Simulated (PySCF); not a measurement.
# The cost of calculations on CH5O2PSi

CH5O2PSi (SMILES O=CO[SiH2]P) has 10 atoms, and is taken here as neutral and with spin multiplicity 1. A run at the CCSD(T)/6-31G** level (103 basis functions) finished in 59 s in PySCF, on 1 thread of an Intel Xeon at 2.7 GHz. Every run below took under five minutes.

Neighbour distances include: Si–P 2.22 Å, Si–O 1.69 Å, C–O 1.20 to 1.30 Å, P–H 1.39 Å. Single points, computed with PySCF 2.14.0. Hardware for each run: 1 thread of an Intel Xeon at 2.7 GHz.

| Method | Basis | Energy (hartree) | Correlation energy (hartree) | HOMO–LUMO gap (eV) | Dipole (D) | Wall time | Notes |
| --- | --- | --- | --- | --- | --- | --- | --- |
| PBE | 6-311+G** (156 functions) | −821.99050 | – | 4.86 | 1.89 | 1.8 min | also forces |
| HF | def2-SVP (103 functions) | −819.86631 | – | 13.51 | 2.16 | 11 s | also forces |
| B3LYP | 6-31G** (103 functions) | −822.43333 | – | 6.85 | 2.00 | 74 s | also forces |
| PBE0 | def2-SVP (103 functions) | −821.63670 | – | 7.40 | 1.93 | 45 s | also forces |
| MP2 | def2-SVP (103 functions) | −820.57299 | −0.70668 | – | – | 23 s | 13 frozen orbitals; also forces |
| CCSD(T) | 6-31G** (103 functions) | −820.92834 | −0.74752 | – | – | 59 s | 13 frozen orbitals |

At the same numerical settings on the same kind of machine, MP2/def2-SVP took about 0.52 times as long as PBE0/def2-SVP. A ratio under one can come from fewer iterations or a quieter host. No ratio to PBE0/def2-SVP is drawn for CCSD(T)/6-31G**, since the runs differ in settings.

The CCSD(T)/6-31G** run was launched with `OMP_NUM_THREADS=1 python run.py`.

Times are wall-clock times, each measured once on a host shared with other jobs, which makes it rough. The results hold for the settings shown, and need not be converged.
